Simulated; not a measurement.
What HF and r²SCAN cost for CH5AlOSi

CH5AlOSi has 9 atoms, and is taken here as neutral and with spin multiplicity 1. A run at the r²SCAN-D4/def2-SVP level (89 basis functions) took 1.6 s, on 2 threads of an Arm Neoverse V1. Every run below took under ten seconds.

Neighbour distances include: Al–Si 2.37 Å, Al–O 1.62 Å, Si–C 1.91 Å, Si–H 1.48 Å. Single points, computed with an electronic-structure code. Hardware for each run: 2 threads of an Arm Neoverse V1.

Method     Basis                    Energy (hartree)  Wall time  Notes
r²SCAN-D4  def2-SVP (89 functions)  −647.87499        1.6 s      no search from other starts
HF         STO-3G (33 functions)    −638.68784        0.12 s

No ratio is drawn from the two times, since the runs differ in settings.

The r²SCAN-D4/def2-SVP run was launched with:
    dft run input.yaml --threads 2 --pin off --max-ram 4350MiB --events-out events.jsonl --progress --plain --runs-dir runs

Times are wall-clock times, each measured once on a host shared with other jobs, which makes it rough. The times of the program are those of a development build of December 2026. Unless noted, its times include a search for a lower state from other starts. The results hold for the settings shown, and need not be converged.
